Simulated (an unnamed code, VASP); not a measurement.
# How long does r²SCAN take for GeSb2Te4?

The system is a crystal of composition GeSb2Te4. A relaxation of cell and atoms at the r²SCAN+rVV10 level (7 atoms, 4×4×4 k mesh) took 94 s in the unnamed code, on 4 threads of an Arm Neoverse V1.

Starting cell: 7 atoms, space group I-4, edges of 6.473 Å, angles of 111.9°, 111.9° and 104.7°, 29.67 Å³ per atom. Relaxation of cell and atoms, run with the unnamed code. Settings: plane waves to 500 eV with PAW; a 4×4×4 k mesh; no spin polarisation. r²SCAN+rVV10 took 94 s on 4 threads of an Arm Neoverse V1. Result: relaxed volume 31.00 Å³/atom, no gap.

The cell is the same as at the start above. Single point with forces and stress, run with VASP 6.6.1. Settings: plane waves to 500 eV with PAW (Ge_d, Sb, Te); a 6×6×6 k mesh; no spin polarisation; PBEsol. Result: no gap, pressure 0.0 GPa, largest force 0.022 eV/Å.

The r²SCAN+rVV10 run was launched with `dft run input.yaml --threads 4 --pin off --max-ram 4608MiB --backend cpu --events-out ev --progress --plain --runs-dir out`.

Each time is the wall time of a single run on a shared host, where other jobs can slow it. The times of the unnamed code are those of a development build of December 2026. The results hold for the settings shown, and need not be converged.
